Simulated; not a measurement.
# The cost of calculations on Si24NO47

The system is a supercell of composition Si24NO47. A relaxation of the atoms at the HSE06 level (72 atoms, 1×1×1 shifted k mesh) took 39 s, on one NVIDIA GB200 GPU and 8 threads of an Arm Neoverse V2. Every run below took under a minute.

Starting cell: 72 atoms, edges of 9.902, 9.902 and 10.886 Å, angles of 90°, 90° and 120°, 12.84 Å³ per atom. Relaxation of the atoms, run with an electronic-structure code. Further output: populations and analysis of states. Settings: plane waves to 420 eV with PAW; a 1×1×1 shifted k mesh; spin-polarised; symmetry off. HSE06 took 39 s on one NVIDIA GB200 GPU and 8 threads of an Arm Neoverse V2. Result: gap 3.11 eV, net moment 1.00 μB.

Starting cell: 72 atoms, edges of 9.902, 9.902 and 10.886 Å, angles of 90°, 90° and 120°, 12.84 Å³ per atom. Its atoms' positions may differ from those above. Relaxation of the atoms, computed with an electronic-structure code. Further output: populations. Settings: plane waves to 420 eV with PAW; a 1×1×1 shifted k mesh; spin-polarised; symmetry off. PBEsol took 4.4 s on one NVIDIA GB200 GPU and 8 threads of an Arm Neoverse V2. Result: gap 0.83 eV, net moment 1.00 μB.

The HSE06 run was launched with `dft run in.yaml --threads 8 --pin off --max-ram 118750MiB --runs-dir r --events-out ev --progress --plain --backend cuda --devices 0, --max-vram 170GiB`.

Each time is the wall time of a single run on a host shared with other jobs, which makes it rough. Other jobs may have used the GPU too. The program was a development build of December 2026, and later builds may differ in speed. With spin, its times can include a search for a lower state. Gaps lie between the cell's highest filled and lowest empty level on the k mesh. The 1×1×1 mesh is coarse, and a denser one would cost more. The results hold for the settings shown, and need not be converged.
